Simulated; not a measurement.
The cost of calculations on C2H7Bi

C2H7Bi has 10 atoms, and is taken here as neutral and with spin multiplicity 3, which need not be its ground state. A run at the PBE0-D4/def2-TZVP level (154 basis functions) needed 7.5 s, on 4 threads of an Arm Neoverse V1. Every run below took under a minute.

Neighbour distances: C–Bi 2.28 Å, Bi–H 1.80 Å, C–H 1.10 Å. Single points, computed with an electronic-structure code. Settings: def2-TZVP (154 functions); unrestricted; no search from other starts; core potential. Hardware for each run: 4 threads of an Arm Neoverse V1.

Method     Energy (hartree)  Wall time  Notes
PBE-D4     −294.81081        4.7 s      started from an earlier run
r²SCAN-D4  −294.94337        11 s       started from an earlier run
PBE0-D4    −294.79605        7.5 s

No ratio to PBE-D4 is drawn for r²SCAN-D4 or PBE0-D4, because of different settings or a start from an earlier run.

The PBE0-D4 run was launched with:
    dft run in.yaml --threads 4 --pin off --events-out ev --progress --plain --max-ram 3916MiB

Each time is the wall time of a single run on a shared host, where other jobs can slow it. The program was a development build of December 2026, and later builds may differ in speed. The results hold for the settings shown, and need not be converged.
